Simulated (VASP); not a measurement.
# MgGe2N3 at 2 levels of theory: results, times and hardware

The system is a crystal of composition MgGe2N3. A run at the r²SCAN level (12 atoms, 6×6×6 k mesh) finished in 25 min in VASP, with 1 MPI rank on an AMD EPYC (Zen 5).

Cell: 12 atoms, space group Cmc2_1, edges of 5.606, 5.606 and 5.574 Å, angles of 90°, 90° and 60.6°, 12.72 Å³ per atom. Single points with forces, stress and fields on a grid, computed with VASP 6.6.1. Settings: a 6×6×6 k mesh; no spin polarisation.

| Method | Basis | Gap (eV) | Pressure (GPa) | Largest force (eV/Å) | Wall time | Hardware |
| --- | --- | --- | --- | --- | --- | --- |
| PBE | PAW (Ge_d, Mg, N), 520 eV | none | −0.2 | 0.014 | 6.3 min | 1 MPI rank, Intel Xeon Platinum 8488C (Sapphire Rapids) |
| r²SCAN | PAW (Ge_d, Mg, N), 660 eV | none | −4.5 | 0.143 | 25 min | 1 MPI rank, AMD EPYC (Zen 5) |

No ratio is drawn from the two times, since the runs differ in hardware and settings. The time of r²SCAN includes a first step with PBE, which took 9.3 min. A busy host probably lengthened the run of PBE.

Each step of the r²SCAN run was launched with `mpirun -np 1 vasp_std > vasp.out`.

Each time is the wall time of a single run on a shared host, where other jobs can slow it. The results hold for the settings shown, and need not be converged.
